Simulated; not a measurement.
# How long does CCSD(T) take for C5H6FPSi?

C5H6FPSi (SMILES Fc1ccc([SiH3])pc1) has 14 atoms, and is taken here as neutral and with spin multiplicity 1. A run at the CCSD(T)/def2-SVP level (150 basis functions) took 1.7 min, on 2 threads of an Intel Xeon at 2.5 GHz (Skylake/Cascade Lake). Every run below took under five minutes.

Neighbour distances include: C–P 1.74 to 1.75 Å, Si–C 1.89 Å, C–F 1.34 Å, C–C 1.39 to 1.41 Å. Single points, run with an electronic-structure code. Each one ran with 2 threads of an Intel Xeon at 2.5 GHz (Skylake/Cascade Lake).

| Method | Basis | Energy (hartree) | Correlation energy (hartree) | Wall time | Notes |
| --- | --- | --- | --- | --- | --- |
| MP2 | def2-TZVPP (354 functions) | −923.35429 | −1.30150 | 59 s | 16 frozen orbitals |
| CCSD(T) | def2-SVP (150 functions) | −922.64037 | −1.14355 | 1.7 min | 16 frozen orbitals |

No ratio is drawn from the two times, since the runs differ in settings.

Another geometry was used too. Neighbour distances include: C–P 1.73 to 1.75 Å, Si–C 1.90 Å, C–F 1.36 Å, C–C 1.38 Å. Single point, run with an electronic-structure code. Settings: def2-SVP (150 functions); no search from other starts. r²SCAN-D4 took 7.2 s on 2 threads of an Intel Xeon at 2.5 GHz (Skylake/Cascade Lake). Result: energy −924.18999 hartree, HOMO–LUMO gap 4.04 eV.

The CCSD(T)/def2-SVP run was launched with `dft run input.yaml --threads 2 --pin off --max-ram 5220MiB --events-out events.jsonl --progress --plain --runs-dir runs`.

Each time is the wall time of a single run on a host shared with other jobs, which makes it rough. The program was a development build of December 2026, and later builds may differ in speed. Unless noted, its times include a search for a lower state from other starts. Results belong to these settings; their convergence is not shown here.
